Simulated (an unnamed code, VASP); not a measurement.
# Sn2SeS at 4 levels of theory: results, times and hardware

The system is a crystal of composition Sn2SeS. A run at the HSE06 level (4 atoms, 4×4×4 k mesh) needed 52 s in the unnamed code, on 4 threads of an Arm Neoverse N1.

Cell: 4 atoms, space group R-3m, edges of 7.227 Å, angles of 33.6°, 25.77 Å³ per atom. Single points with forces and stress, run with the unnamed code. Settings: no spin polarisation.

| Method | Basis | k mesh | Gap (eV) | Pressure (GPa) | Largest force (eV/Å) | Wall time | Hardware |
| --- | --- | --- | --- | --- | --- | --- | --- |
| PBE | PAW, 420 eV | 6×6×6 | 0.56 | 1.1 | 0.022 | 3.2 s | 4 threads, Arm Neoverse N1 |
| r²SCAN | PAW, 500 eV | 6×6×6 | 0.50 | 0.0 | 0.000 | 8.4 s | 2 threads, Arm Neoverse V1 |
| HSE06 | PAW, 420 eV | 4×4×4 | 0.45 | −0.8 | 0.018 | 52 s | 4 threads, Arm Neoverse N1 |

No ratio to PBE is drawn for r²SCAN or HSE06, since the runs differ in hardware or settings.

Starting cell: 4 atoms, space group R-3m, edges of 7.140 Å, angles of 33.6°, 24.88 Å³ per atom. Relaxation of cell and atoms, run with VASP 6.6.1. Settings: plane waves to 550 eV with PAW (S, Se, Sn_d); a 6×6×6 k mesh; no spin polarisation. r²SCAN+rVV10 result: relaxed volume 25.42 Å³/atom, gap 0.56 eV.

The HSE06 run was launched with `dft run input.yaml --threads 4 --pin off --max-ram 3686MiB --backend cpu --events-out ev --progress --plain --runs-dir out`.

Times are wall-clock times, each measured once on a shared host, where other jobs can slow it. The unnamed code was a development build of December 2026, and later builds may differ in speed. Gaps are read on the k mesh, which can miss the band edges. The results hold for the settings shown, and need not be converged.
